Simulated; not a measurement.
How long does RPA@PBE take for TiH6O3F3?

TiH6O3F3 has 13 atoms, and is taken here as neutral and with spin multiplicity 2. A run at the RPA@PBE/def2-TZVP level (267 basis functions) took 18 s, on 4 threads of an Arm Neoverse V2, building on an earlier run. Every run below took under a minute.

Neighbour distances: Ti–F 1.83 to 1.92 Å, Ti–O 2.28 to 2.30 Å, O–H 0.98 to 0.99 Å. Single points, run with an electronic-structure code. Settings: def2-TZVP (267 functions); unrestricted; no search from other starts; started from an earlier run. Hardware for each run: 4 threads of an Arm Neoverse V2.

Method      Energy (hartree)  Correlation energy (hartree)  Dipole (D)  Wall time  Notes
PBE-D4      −1378.05440       –                             1.66        7.5 s      also forces
r²SCAN-D4   −1378.53801       –                             –           16 s
LC-ωPBE     −1378.33250       –                             –           20 s
PBE0-D4     −1378.06466       –                             –           25 s
r²SCANh-D4  −1378.49361       –                             –           26 s
MP2         −1377.18735       −1.84654                      –           17 s       11 frozen orbitals
RPA@PBE     −1378.01659       −2.83296                      –           18 s       11 frozen orbitals

No ratio to PBE-D4 is drawn for the higher levels, since the runs differ in settings.

The RPA@PBE run was launched with:
    dft run in.yaml --threads 4 --pin off --events-out ev --progress --plain --max-ram 4787MiB

Each time is the wall time of a single run on a host shared with other jobs, which makes it rough. The program was a development build of December 2026, and later builds may differ in speed. Results belong to these settings; their convergence is not shown here.
